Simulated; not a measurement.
# Timings for Ga16Al16N32: r²SCAN and HSE06

The system is an interface cell of composition Ga16Al16N32. A run at the HSE06 level (64 atoms, 3×4×1 k mesh) took 77 s, on one NVIDIA H100 GPU and 4 threads of an AMD EPYC 7R13 (Zen 3). Every run below took under five minutes.

Cell: 64 atoms, edges of 5.073, 3.114 and 43.839 Å, angles of 90°. Single points with forces, populations and analysis of states, computed with an electronic-structure code. Settings: a 3×4×1 k mesh; no spin polarisation. Each one ran with one NVIDIA H100 GPU and 4 threads of an AMD EPYC 7R13 (Zen 3).

| Method | Basis | Gap (eV) | Largest force (eV/Å) | Wall time |
| --- | --- | --- | --- | --- |
| r²SCAN | PAW, 500 eV | 2.70 | 0.080 | 5.6 s |
| HSE06 | PAW, 420 eV | 3.58 | 0.064 | 77 s |

No ratio is drawn from the two times, since the runs differ in settings.

The HSE06 run was launched with `dft run in.yaml --threads 4 --pin off --max-ram 42750MiB --runs-dir r --events-out ev --progress --plain --backend cuda --devices 0, --max-vram 37GiB`.

Each time is the wall time of a single run on a shared host, where other jobs can slow it. Other jobs may have used the GPU too. The program was a development build of December 2026, and later builds may differ in speed. Gaps lie between the cell's highest filled and lowest empty level on the k mesh. Results belong to these settings; their convergence is not shown here.
